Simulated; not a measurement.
# What r²SCAN and CCSD(T) cost for CH8AlBOSi

CH8AlBOSi (SMILES [AlH2][O]BC[SiH3]) has 13 atoms, and is taken here as neutral and with spin multiplicity 1. A run at the CCSD(T)/def2-SVP level (118 basis functions) needed 11 s, on 2 threads of an Intel Xeon at 2.7 GHz. Every run below took under a minute.

Neighbour distances include: Al–O 1.70 Å, Si–C 1.90 Å, B–O 1.35 Å, B–C 1.57 Å. Single points, run with an electronic-structure code. Each run used 2 threads of an Intel Xeon at 2.7 GHz.

| Method | Basis | Energy (hartree) | Correlation energy (hartree) | HOMO–LUMO gap (eV) | Dipole (D) | Wall time | Notes |
| --- | --- | --- | --- | --- | --- | --- | --- |
| PBE0 | def2-SVPD (175 functions) | −674.32494 | – | 6.67 | 1.07 | 5.4 s | also forces |
| MP2 | def2-TZVPP (289 functions) | −673.81928 | −0.71629 | – | – | 12 s | 13 frozen orbitals |
| CCSD(T) | def2-SVP (118 functions) | −673.40560 | −0.65418 | – | – | 11 s | 13 frozen orbitals |

No ratio to PBE0/def2-SVPD is drawn for MP2/def2-TZVPP or CCSD(T)/def2-SVP, since the runs differ in settings.

Another geometry was used too. Neighbour distances include: Al–O 1.65 Å, Si–C 1.91 Å, B–O 1.35 Å, B–C 1.57 Å. Single point, run with an electronic-structure code. Settings: def2-SVP (118 functions); no search from other starts. r²SCAN-D4 took 2.9 s on 2 threads of an Intel Xeon at 2.7 GHz. Result: energy −674.57999 hartree.

The CCSD(T)/def2-SVP run was launched with `dft run input.yaml --threads 2 --pin off --max-ram 4350MiB --events-out events.jsonl --progress --plain --runs-dir runs`.

Each time is the wall time of a single run on a host shared with other jobs, which makes it rough. The times of the program are those of a development build of December 2026. Unless noted, its times include a search for a lower state from other starts. The results hold for the settings shown, and need not be converged.
